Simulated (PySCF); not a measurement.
# C7H7Cl at 2 levels of theory: results, times and hardware

C7H7Cl (SMILES C=C1C(=C)C(Cl)=C1C) has 15 atoms, and is taken here as neutral and with spin multiplicity 1. A TDDFT calculation at the PBE0/def2-SVPD level (223 basis functions) finished in 3.3 min in PySCF, on 1 thread of an Intel Xeon at 2.5 GHz.

Neighbour distances: C–Cl 1.70 Å, C–C 1.32 to 1.50 Å, C–H 1.08 to 1.09 Å. TDDFT calculations with polarisability, run with PySCF 2.14.0 (with in-house routines). Settings: def2-SVPD (223 functions); density fitting.

| Method | Lowest singlet excitation (eV) | HOMO–LUMO gap (eV) | Wall time | Hardware | Notes |
| --- | --- | --- | --- | --- | --- |
| revPBE | 4.34 | 3.73 | 44 s | 1 thread, Arm Neoverse V1 | 1 singlet and 2 triplets |
| PBE0 | 4.87 | 5.59 | 3.3 min | 1 thread, Intel Xeon at 2.5 GHz | 6 singlets and 2 triplets; also fields on a grid |

No cost ratio is given, since the runs differ in hardware and settings. A busy host probably lengthened the run of PBE0.

Each time is the wall time of a single run on a shared host, where other jobs can slow it. The results hold for the settings shown, and need not be converged.
